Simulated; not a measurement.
# The cost of calculations on Hf8O17

The system is a supercell of composition Hf8O17 with a charge of −2 per cell. A run at the HSE06 level (25 atoms, 1×1×1 shifted k mesh) took 36 s, on one NVIDIA H100 GPU and 2 threads of an AMD EPYC 7R13 (Zen 3). Every run below took under a minute.

Cell: 25 atoms, edges of 7.471, 6.783 and 7.335 Å, angles of 63.8°, 65.7° and 61.7°, 11.35 Å³ per atom. Single points with forces, run with an electronic-structure code. Settings: no spin polarisation. Hardware for each run: one NVIDIA H100 GPU and 2 threads of an AMD EPYC 7R13 (Zen 3).
- PBE (plane waves to 420 eV with PAW; 2×2×2 shifted mesh): 10 s; gap 3.58 eV, largest force 0.257 eV/Å
- r²SCAN (plane waves to 500 eV with PAW; 1×1×1 shifted mesh): 20 s; gap 4.22 eV, largest force 0.154 eV/Å
- HSE06 (plane waves to 420 eV with PAW; 1×1×1 shifted mesh): 36 s; gap 5.39 eV, largest force 0.229 eV/Å

No ratio to PBE is drawn for r²SCAN or HSE06, since the runs differ in settings.

Each time is the wall time of a single run on a host shared with other jobs, which makes it rough. Other jobs may have used the GPU too. The times of the program are those of a development build of December 2026. Gaps lie between the cell's highest filled and lowest empty level on the k mesh. The 1×1×1 mesh is coarse, and a denser one would cost more. Results belong to these settings; their convergence is not shown here.
